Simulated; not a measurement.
# How long does r²SCAN take for Mg3Zn2O3?

The system is a crystal of composition Mg3Zn2O3. A run at the r²SCAN level (16 atoms, 10×10×2 k mesh) finished in 2.3 min, on 1 thread of an Arm Neoverse V2. Every run below took under five minutes.

Cell: 16 atoms, space group P4/nmm, edges of 2.970, 2.970 and 20.905 Å, angles of 90°, 11.52 Å³ per atom. Single points with forces and stress, computed with an electronic-structure code. Settings: no spin polarisation. Each run used 1 thread of an Arm Neoverse V2.
- PBE (plane waves to 420 eV with PAW; 8×8×1 mesh): 27 s; no gap, pressure 0.0 GPa, largest force 0.055 eV/Å
- r²SCAN (plane waves to 500 eV with PAW; 10×10×2 mesh): 2.3 min; no gap, pressure −4.7 GPa, largest force 0.140 eV/Å

No ratio is drawn from the two times, since the runs differ in settings.

The r²SCAN run was launched with `dft run input.yaml --threads 1 --pin off --max-ram 2560MiB --backend cpu --events-out ev --progress --plain --runs-dir out`.

Times are wall-clock times, each measured once on a host shared with other jobs, which makes it rough. The program was a development build of December 2026, and later builds may differ in speed. Results belong to these settings; their convergence is not shown here.
